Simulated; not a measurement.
Sc3Ir4P: results and run times by method

The system is a crystal of composition Sc3Ir4P. A run at the r²SCAN level (8 atoms, 8×8×8 k mesh) took 73 s, on 1 thread of an Intel Xeon at 2.5 GHz (Skylake/Cascade Lake). Every run below took under five minutes.

Cell: 8 atoms, space group I-43m, edges of 5.529 Å, angles of 109.5°, 16.26 Å³ per atom. Single points with forces and stress, run with an electronic-structure code. Settings: no spin polarisation. Hardware for each run: 1 thread of an Intel Xeon at 2.5 GHz (Skylake/Cascade Lake).

Method  Basis        k mesh  Gap (eV)  Pressure (GPa)  Largest force (eV/Å)  Wall time
PBE     PAW, 420 eV  6×6×6   none      0.0             0.017                 18 s
r²SCAN  PAW, 500 eV  8×8×8   none      −3.0            0.165                 73 s

No cost ratio is given, since the runs differ in settings.

The r²SCAN run was launched with:
    dft run input.yaml --threads 1 --pin off --max-ram 2560MiB --backend cpu --events-out ev --progress --plain --runs-dir out

Times are wall-clock times, each measured once on a host shared with other jobs, which makes it rough. The times of the program are those of a development build of December 2026. Results belong to these settings; their convergence is not shown here.
